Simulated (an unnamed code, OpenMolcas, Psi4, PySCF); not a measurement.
What CCSD(T) cost for C2H7P

C2H7P (SMILES CPC) has 10 atoms, and is taken here as neutral and with spin multiplicity 1. A run at the CCSD(T)/def2-TZVPP level (202 basis functions) needed 24 s in the unnamed code, on 4 threads of an Arm Neoverse V1.

Neighbour distances: C–P 1.84 Å, P–H 1.42 Å, C–H 1.09 Å. Single points, computed with the unnamed code. Each one ran with 4 threads of an Arm Neoverse V1.

Method        Basis                       Energy (hartree)  Correlation energy (hartree)  HOMO–LUMO gap (eV)  Dipole (D)  Wall time  Notes
LDA           def2-TZVPP (202 functions)  −419.76696        –                             5.38                –           0.70 s
BLYP-D4       def2-TZVPP (202 functions)  −421.77288        –                             5.39                –           1.1 s
B97M-V        def2-TZVPP (202 functions)  −421.73313        –                             5.92                –           4.5 s
r²SCAN-D4     def2-TZVPP (202 functions)  −421.73915        –                             6.16                1.37        2.6 s      also forces
CAM-B3LYP-D4  def2-TZVPP (202 functions)  −421.78004        –                             9.63                –           1.6 s
HSE06-D4      def2-TZVPP (202 functions)  −421.57820        –                             6.67                –           1.5 s
PBE0-D4       def2-TZVPP (202 functions)  −421.59115        –                             7.44                –           1.4 s
B2PLYP        def2-TZVPP (202 functions)  −421.61087        –                             –                   –           2.6 s      7 frozen orbitals
MP2           def2-QZVPP (394 functions)  −421.15870        −0.55374                      –                   –           9.5 s      7 frozen orbitals
RPA@PBE       def2-TZVPP (202 functions)  −421.47194        −0.91476                      –                   –           2.3 s      7 frozen orbitals
CCSD(T)       def2-TZVPP (202 functions)  −421.17852        −0.58759                      –                   –           24 s       7 frozen orbitals

With matching settings and hardware, B2PLYP/def2-TZVPP took about 2.5 times as long as BLYP-D4/def2-TZVPP, RPA@PBE/def2-TZVPP about 2.2 times and CCSD(T)/def2-TZVPP about 23 times. No ratio to BLYP-D4/def2-TZVPP is drawn for r²SCAN-D4/def2-TZVPP or MP2/def2-QZVPP, since the runs differ in settings.

Another geometry was used too. Neighbour distances: C–P 1.85 Å, P–H 1.40 Å, C–H 1.09 Å. Single points, run with PySCF 2.14.0. Settings: 6-311+G** (116 functions). Each run used 1 thread of an Arm Neoverse V2.

Method   Energy (hartree)  Correlation energy (hartree)  HOMO–LUMO gap (eV)  Dipole (D)  Notes
PBE      −421.52205        –                             5.08                1.35
r²SCAN   −421.72143        –                             5.91                1.39
B3LYP    −421.83124        –                             6.40                1.27
B2PLYP   −421.56946        –                             –                   –           7 frozen orbitals
CCSD(T)  −421.07692        −0.50421                      –                   –           7 frozen orbitals

Neighbour distances: C–P 1.84 Å, P–H 1.42 Å, C–H 1.09 Å. Single points, computed with OpenMolcas 26.06. Settings: 6-311+G** (116 functions). Hardware for each run: 1 thread of an Intel Xeon Platinum 8488C (Sapphire Rapids).

Method   Energy (hartree)  Correlation energy (hartree)  HOMO–LUMO gap (eV)  Dipole (D)  Notes
PBE      −421.52281        –                             4.99                1.39        also forces
r²SCAN   −421.72195        –                             5.82                1.43        also forces
HF       −420.57339        –                             10.95               1.35        also forces
PBE0     −421.57102        –                             6.74                1.40        also forces
B2PLYP   −421.56992        –                             –                   –           7 frozen orbitals
MP2      −421.01238        −0.43900                      –                   –           7 frozen orbitals
CCSD(T)  −421.07732        −0.50394                      –                   –           7 frozen orbitals; Cholesky decomposition

The geometry is the same as just above. Single points, run with Psi4 1.11. Settings: 6-311+G** (116 functions).

Method   Energy (hartree)  Correlation energy (hartree)  HOMO–LUMO gap (eV)  Dipole (D)  Hardware                                        Notes
PBE      −421.52281        –                             4.99                1.39        1 thread, Intel Xeon at 2.7 GHz                 also forces
TPSS     −421.84594        –                             5.29                1.38        1 thread, Intel Xeon 6975P-C (Granite Rapids)
PBE0     −421.57102        –                             6.74                1.40        1 thread, Intel Xeon 6975P-C (Granite Rapids)
CCSD(T)  −421.07732        −0.50394                      –                   –           1 thread, Intel Xeon Platinum 8375C (Ice Lake)  7 frozen orbitals

The CCSD(T)/def2-TZVPP run was launched with:
    dft run in.yaml --threads 4 --pin off --events-out ev --progress --plain --max-ram 10444MiB

Times are wall-clock times, each measured once on a host shared with other jobs, which makes it rough. The times of the unnamed code are those of a development build of December 2026. Unless noted, its times include a search for a lower state from other starts. The results hold for the settings shown, and need not be converged.
